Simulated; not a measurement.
# The cost of calculations on C4H10SSi

C4H10SSi (SMILES C=C[SiH](C)CS) has 16 atoms, and is taken here as neutral and with spin multiplicity 1. A run at the CCSD(T)/def2-SVP level (142 basis functions) needed 15 s, on 2 threads of an Intel Xeon 6975P-C (Granite Rapids). Every run below took under a minute.

Neighbour distances include: C–S 1.82 Å, Si–C 1.87 to 1.90 Å, C–C 1.34 Å, S–H 1.35 Å. Single points, run with an electronic-structure code. Each run used 2 threads of an Intel Xeon 6975P-C (Granite Rapids).
- MP2 (def2-TZVPP, 348 functions; 14 frozen orbitals): 12 s; energy −844.81735 hartree, correlation energy −0.98247 hartree
- CCSD(T) (def2-SVP, 142 functions; 14 frozen orbitals): 15 s; energy −844.31622 hartree, correlation energy −0.89743 hartree

No ratio is drawn from the two times, since the runs differ in settings.

Another geometry was used too. Neighbour distances include: C–S 1.83 Å, Si–C 1.89 to 1.92 Å, C–C 1.32 Å, S–H 1.33 Å. Single point, run with an electronic-structure code. Settings: def2-SVP (142 functions); no search from other starts. r²SCAN-D4 took 1.9 s on 2 threads of an Intel Xeon 6975P-C (Granite Rapids). Result: energy −845.63164 hartree, HOMO–LUMO gap 4.21 eV.

The CCSD(T)/def2-SVP run was launched with `dft run input.yaml --threads 2 --pin off --max-ram 5220MiB --events-out events.jsonl --progress --plain --runs-dir runs`.

Times are wall-clock times, each measured once on a host shared with other jobs, which makes it rough. The program was a development build of December 2026, and later builds may differ in speed. Unless noted, its times include a search for a lower state from other starts. Results belong to these settings; their convergence is not shown here.
